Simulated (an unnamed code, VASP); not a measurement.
# Ba2MgH6 at 2 levels of theory: results, times and hardware

The system is a crystal of composition Ba2MgH6. A relaxation of cell and atoms at the r²SCAN+rVV10 level (9 atoms, 8×8×8 k mesh) took 3.0 min in the unnamed code, on 4 threads of an Intel Xeon at 2.5 GHz (Skylake/Cascade Lake).

Starting cell: 9 atoms, space group I-42m, edges of 8.510 Å, angles of 147.9°, 147.9° and 46°, 19.27 Å³ per atom. Relaxation of cell and atoms, run with the unnamed code. Settings: plane waves to 500 eV with PAW; an 8×8×8 k mesh; no spin polarisation. r²SCAN+rVV10 took 3.0 min on 4 threads of an Intel Xeon at 2.5 GHz (Skylake/Cascade Lake). Result: relaxed volume 19.66 Å³/atom, gap 2.82 eV.

The cell is the same as at the start above. Single point with forces and stress, computed with VASP 6.6.1. Settings: plane waves to 600 eV with PAW (Ba_sv, H, Mg); an 8×8×8 k mesh; no spin polarisation; PBEsol. Result: gap 2.21 eV, pressure 0.3 GPa, largest force 0.042 eV/Å.

The r²SCAN+rVV10 run was launched with `dft run input.yaml --threads 4 --pin off --max-ram 4608MiB --backend cpu --events-out ev --progress --plain --runs-dir out`.

Times are wall-clock times, each measured once on a host shared with other jobs, which makes it rough. The times of the unnamed code are those of a development build of December 2026. Gaps are read on the k mesh, which can miss the band edges. The results hold for the settings shown, and need not be converged.
